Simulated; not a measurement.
# What PBE and CCSD(T) cost for CH6BBrOSi

CH6BBrOSi (SMILES BOC[SiH2]Br) has 11 atoms, and is taken here as neutral and with spin multiplicity 1. A run at the CCSD(T)/def2-TZVPP level (267 basis functions) needed 82 s, on 4 threads of an AMD EPYC 9R45 (Zen 5). Every run below took under five minutes.

Neighbour distances include: Si–Br 2.22 Å, Si–C 1.89 Å, C–O 1.42 Å, B–O 1.34 Å. Single points, run with an electronic-structure code. Each one ran with 4 threads of an AMD EPYC 9R45 (Zen 5).

| Method | Basis | Energy (hartree) | Correlation energy (hartree) | HOMO–LUMO gap (eV) | Dipole (D) | Wall time | Notes |
| --- | --- | --- | --- | --- | --- | --- | --- |
| PBE-D4 | def2-TZVPP (267 functions) | −3004.85238 | – | 5.62 | 2.19 | 1.1 s | also forces |
| r²SCAN-D4 | def2-TZVPP (267 functions) | −3005.44697 | – | 6.28 | 2.22 | 1.9 s | also forces |
| B3LYP-D4 | def2-TZVPP (267 functions) | −3005.64332 | – | 7.39 | 2.23 | 2.2 s | also forces |
| PBE0-D4 | def2-TZVPP (267 functions) | −3004.98626 | – | 7.86 | – | 1.4 s |  |
| ωB97X-V | def2-TZVPP (267 functions) | −3005.24676 | – | 12.34 | – | 3.3 s |  |
| B2PLYP | def2-TZVPP (267 functions) | −3004.95022 | – | – | – | 2.5 s | 17 frozen orbitals |
| MP2 | def2-QZVPP (510 functions) | −3003.73455 | −1.27013 | – | – | 11 s | 17 frozen orbitals |
| CCSD(T) | def2-TZVPP (267 functions) | −3003.38469 | −0.98554 | – | – | 82 s | 17 frozen orbitals |

On like hardware and at like settings, r²SCAN-D4/def2-TZVPP took about 1.7 times as long as PBE-D4/def2-TZVPP, and B3LYP-D4/def2-TZVPP about 1.9 times. No ratio to PBE-D4/def2-TZVPP is drawn for the other higher levels, since the runs differ in settings.

The CCSD(T)/def2-TZVPP run was launched with `dft run in.yaml --threads 4 --pin off --events-out ev --progress --plain --max-ram 10444MiB`.

Each time is the wall time of a single run on a host shared with other jobs, which makes it rough. The times of the program are those of a development build of December 2026. Unless noted, its times include a search for a lower state from other starts. Results belong to these settings; their convergence is not shown here.
